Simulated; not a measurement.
How long does CCSDT(Q) take for CCl?

CCl has 2 atoms, and is taken here with a charge of +1 and with spin multiplicity 5, which need not be its ground state. A run at the CCSDT(Q)/cc-pVTZ level (64 basis functions) finished in 8.5 s, on one NVIDIA H100 GPU and 2 threads of an AMD EPYC 7R13 (Zen 3). Every run below took under ten seconds.

Neighbour distances: C–Cl 1.64 Å. Single points, computed with an electronic-structure code. Settings: unrestricted.

Method    Basis                       Energy (hartree)  Correlation energy (hartree)  Wall time  Hardware                                            Notes
PBE       cc-pVTZ (64 functions)      −497.34722        –                             0.82 s     1 thread, AMD EPYC 7R13 (Zen 3)
r²SCAN    cc-pVTZ (64 functions)      −497.54776        –                             2.0 s      1 thread, AMD EPYC 7R13 (Zen 3)
HF        cc-pVTZ (64 functions)      −496.77671        –                             0.37 s     1 thread, AMD EPYC 7R13 (Zen 3)
B3LYP     cc-pVTZ (64 functions)      −497.59422        –                             0.67 s     1 thread, AMD EPYC 7R13 (Zen 3)
PBE0      cc-pVTZ (64 functions)      −497.39352        –                             0.76 s     1 thread, AMD EPYC 7R13 (Zen 3)
ωB97M-V   cc-pVTZ (64 functions)      −497.54374        –                             1.9 s      1 thread, AMD EPYC 7R13 (Zen 3)
B2PLYP    cc-pVTZ (64 functions)      −497.42268        –                             1.0 s      1 thread, AMD EPYC 7R13 (Zen 3)                     6 frozen orbitals
RPA@PBE   cc-pVTZ (64 functions)      −497.16167        −0.40522                      1.3 s      1 thread, AMD EPYC 7R13 (Zen 3)                     6 frozen orbitals
CCSD(T)   cc-pVTZ (64 functions)      −497.02190        −0.24518                      1.5 s      1 thread, AMD EPYC 7R13 (Zen 3)                     6 frozen orbitals
CCSD(T)   def2-QZVPP (127 functions)  −497.05295        −0.26640                      3.7 s      4 threads, Arm Neoverse V2                          6 frozen orbitals
CCSDT(Q)  cc-pVTZ (64 functions)      −497.02337        −0.24665                      8.5 s      1 × NVIDIA H100 + 2 threads, AMD EPYC 7R13 (Zen 3)  6 frozen orbitals

No ratio to PBE/cc-pVTZ is drawn for the higher levels, because of different hardware or settings or searches for a lower state. CCSDT(Q)/cc-pVTZ lies 1.47 millihartree below CCSD(T)/cc-pVTZ.

The CCSDT(Q)/cc-pVTZ run was launched with:
    dft run in.yaml --threads 2 --pin off --events-out ev --progress --plain --max-ram 16896MiB --backend cuda --devices 0, --max-vram 18GiB

Times are wall-clock times, each measured once on a shared host, where other jobs can slow it. Other jobs may have used the GPU too. The times of the program are those of a development build of December 2026. Unless noted, its times include a search for a lower state from other starts. The results hold for the settings shown, and need not be converged.
